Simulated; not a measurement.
# CH2GeNSb at 4 levels of theory: results, times and hardware

CH2GeNSb (SMILES [NH]1[CH]2[Sb]=[Ge]12) has 6 atoms, and is taken here as neutral and with spin multiplicity 1. A run at the CCSD(T)/def2-SVP level (96 basis functions) needed 16 s, on 1 thread of an Intel Xeon Platinum 8488C (Sapphire Rapids).

Neighbour distances include: Ge–Sb 2.57 Å, C–Sb 2.14 Å, Ge–N 2.04 Å, Ge–C 2.40 Å. Single points, computed with an electronic-structure code. Settings: core potential. Each run used 1 thread of an Intel Xeon Platinum 8488C (Sapphire Rapids).

| Method | Basis | Energy (hartree) | Correlation energy (hartree) | HOMO–LUMO gap (eV) | Dipole (D) | Wall time | Notes |
| --- | --- | --- | --- | --- | --- | --- | --- |
| PBE0 | def2-TZVPD (202 functions) | −2410.96761 | – | 3.39 | 2.01 | 10 s | also forces |
| MP2 | def2-TZVPP (188 functions) | −2409.04680 | −0.94379 | – | – | 11 s | 15 frozen orbitals |
| CCSD(T) | def2-SVP (96 functions) | −2408.38764 | −0.67079 | – | – | 16 s | 15 frozen orbitals |

No ratio to PBE0/def2-TZVPD is drawn for MP2/def2-TZVPP or CCSD(T)/def2-SVP, since the runs differ in settings.

Another geometry was used too. Neighbour distances include: Ge–Sb 2.56 Å, C–Sb 2.05 Å, Ge–N 1.95 Å, Ge–C 2.31 Å. Single point, computed with an electronic-structure code. Settings: def2-SVP (96 functions); no search from other starts; core potential. r²SCAN-D4 took 2.2 s on 1 thread of an Intel Xeon Platinum 8488C (Sapphire Rapids). Result: energy −2410.98588 hartree.

The CCSD(T)/def2-SVP run was launched with `dft run input.yaml --threads 1 --pin off --max-ram 2610MiB --events-out events.jsonl --progress --plain --runs-dir runs`.

Each time is the wall time of a single run on a host shared with other jobs, which makes it rough. The program was a development build of December 2026, and later builds may differ in speed. Unless noted, its times include a search for a lower state from other starts. The results hold for the settings shown, and need not be converged.
